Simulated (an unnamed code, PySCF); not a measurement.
# CH10Si3 at 13 levels of theory: results, times and hardware

CH10Si3 (SMILES C[SiH2][SiH2][SiH3]) has 14 atoms, and is taken here as neutral and with spin multiplicity 1. A run at the CCSD(T)/def2-TZVPP level (297 basis functions) needed 67 s in the unnamed code, on 4 threads of an AMD EPYC 9R45 (Zen 5).

Neighbour distances: Si–Si 2.34 Å, Si–C 1.88 Å, Si–H 1.49 Å, C–H 1.09 Å. Single points, run with the unnamed code. Each run used 4 threads of an AMD EPYC 9R45 (Zen 5).

| Method | Basis | Energy (hartree) | Correlation energy (hartree) | HOMO–LUMO gap (eV) | Dipole (D) | Wall time | Notes |
| --- | --- | --- | --- | --- | --- | --- | --- |
| LDA | def2-TZVPP (297 functions) | −908.69994 | – | 5.65 | – | 0.80 s |  |
| BLYP-D4 | def2-TZVPP (297 functions) | −912.60943 | – | 5.76 | – | 1.2 s |  |
| B97M-V | def2-TZVPP (297 functions) | −912.42315 | – | 6.13 | – | 3.9 s |  |
| r²SCAN-D4 | def2-TZVPP (297 functions) | −912.53331 | – | 6.25 | 1.11 | 2.2 s | also forces |
| CAM-B3LYP-D4 | def2-TZVPP (297 functions) | −912.63665 | – | 9.84 | – | 2.1 s |  |
| HSE06-D4 | def2-TZVPP (297 functions) | −912.20336 | – | 6.84 | – | 1.9 s |  |
| PBE0-D4 | def2-TZVPP (297 functions) | −912.22754 | – | 7.60 | – | 1.8 s |  |
| PBE-QIDH | def2-TZVPP (297 functions) | −911.95587 | – | – | – | 3.0 s | 16 frozen orbitals |
| MP2 | def2-QZVPP (567 functions) | −911.16788 | −0.60382 | – | – | 12 s | 16 frozen orbitals |
| RPA@PBE | def2-TZVPP (297 functions) | −911.57116 | −1.09629 | – | – | 2.5 s | 16 frozen orbitals |
| CCSD(T) | def2-TZVPP (297 functions) | −911.20201 | −0.66670 | – | – | 67 s | 16 frozen orbitals |

With matching settings and hardware, PBE-QIDH/def2-TZVPP took about 2.4 times as long as BLYP-D4/def2-TZVPP, RPA@PBE/def2-TZVPP about 2.0 times and CCSD(T)/def2-TZVPP about 54 times. No ratio to BLYP-D4/def2-TZVPP is drawn for r²SCAN-D4/def2-TZVPP or MP2/def2-QZVPP, since the runs differ in settings.

Another geometry was used too. Neighbour distances: Si–Si 2.32 Å, Si–C 1.90 Å, Si–H 1.46 to 1.47 Å, C–H 1.09 Å. NMR calculations, run with PySCF 2.14.0 (with in-house routines). Settings: density fitting.

| Method | Basis | Mean C shielding (ppm) | Mean H shielding (ppm) | HOMO–LUMO gap (eV) | Notes |
| --- | --- | --- | --- | --- | --- |
| BLYP | pcSseg-0 (68 functions) | 194.8 | 31.11 | 6.57 | also field gradients |
| PBE0 | pcSseg-1 (139 functions) | 195.1 | 29.13 | 7.83 |  |

The CCSD(T)/def2-TZVPP run was launched with `dft run in.yaml --threads 4 --pin off --events-out ev --progress --plain --max-ram 10444MiB`.

Times are wall-clock times, each measured once on a shared host, where other jobs can slow it. The times of the unnamed code are those of a development build of December 2026. Unless noted, its times include a search for a lower state from other starts. The results hold for the settings shown, and need not be converged.
